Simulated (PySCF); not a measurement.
# What KT3 and PBE0 cost for C5H16N2Si2

C5H16N2Si2 (SMILES CCC1C[SiH](NC)N[SiH2]1) has 25 atoms, and is taken here as neutral and with spin multiplicity 1. An NMR calculation at the PBE0/pcSseg-1 level (247 basis functions) took 67 s in PySCF, on 1 thread of an Arm Neoverse V2. Every run below took under five minutes.

Neighbour distances include: Si–N 1.74 Å, Si–C 1.88 to 1.91 Å, C–N 1.44 Å, C–C 1.52 to 1.54 Å. NMR calculations, run with PySCF 2.14.0 (with in-house routines). Settings: pcSseg-1 (247 functions); density fitting. Hardware for each run: 1 thread of an Arm Neoverse V2.

| Method | Mean C shielding (ppm) | Mean H shielding (ppm) | HOMO–LUMO gap (eV) | Wall time | Notes |
| --- | --- | --- | --- | --- | --- |
| KT3 | 156.4 | 29.31 | 5.05 | 79 s |  |
| PBE0 | 160.4 | 29.24 | 7.27 | 67 s | continuum solvent, tetrahydrofuran |

No ratio is drawn from the two times, since the runs differ in settings.

Each time is the wall time of a single run on a shared host, where other jobs can slow it. Results belong to these settings; their convergence is not shown here.
